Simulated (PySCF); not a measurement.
# C5H14OSi2: results and run times by method

C5H14OSi2 (SMILES [SiH3]C[SiH]1CCOCC1) has 22 atoms, and is taken here as neutral and with spin multiplicity 1. An NMR calculation at the PBE0/pcSseg-1 level (220 basis functions) needed 1.7 min in PySCF, on 1 thread of an Intel Xeon at 2.5 GHz.

Neighbour distances include: Si–C 1.88 to 1.89 Å, C–O 1.40 Å, C–C 1.53 Å, Si–H 1.50 Å. NMR calculations, computed with PySCF 2.14.0 (with in-house routines). Settings: pcSseg-1 (220 functions); density fitting. Hardware for each run: 1 thread of an Intel Xeon at 2.5 GHz.

| Method | Mean C shielding (ppm) | Mean H shielding (ppm) | HOMO–LUMO gap (eV) | Wall time | Notes |
| --- | --- | --- | --- | --- | --- |
| KT2 | 149.5 | 28.71 | 5.71 | 2.3 min |  |
| PBE0 | 153.1 | 28.85 | 8.20 | 1.7 min | continuum solvent, tetrahydrofuran |

No cost ratio is given, since the runs differ in settings.

Times are wall-clock times, each measured once on a host shared with other jobs, which makes it rough. Results belong to these settings; their convergence is not shown here.
